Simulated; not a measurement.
# C2H4AlF at 2 levels of theory: results, times and hardware

C2H4AlF has 8 atoms, and is taken here as neutral and with spin multiplicity 1. A run at the r²SCAN-D4/def2-SVP level (80 basis functions) needed 1.0 s, on 2 threads of an Intel Xeon Platinum 8259CL (Cascade Lake).

Neighbour distances include: Al–F 1.65 Å, Al–C 2.44 Å, C–C 1.20 Å, Al–H 1.54 Å. Single points, run with an electronic-structure code. Each one ran with 2 threads of an Intel Xeon Platinum 8259CL (Cascade Lake).

| Method | Basis | Energy (hartree) | Wall time | Notes |
| --- | --- | --- | --- | --- |
| r²SCAN-D4 | def2-SVP (80 functions) | −420.52547 | 1.0 s | no search from other starts |
| HF | STO-3G (28 functions) | −414.09245 | 0.14 s |  |

No cost ratio is given, since the runs differ in settings.

The r²SCAN-D4/def2-SVP run was launched with `dft run input.yaml --threads 2 --pin off --max-ram 4350MiB --events-out events.jsonl --progress --plain --runs-dir runs`.

Times are wall-clock times, each measured once on a shared host, where other jobs can slow it. The program was a development build of December 2026, and later builds may differ in speed. Unless noted, its times include a search for a lower state from other starts. Results belong to these settings; their convergence is not shown here.
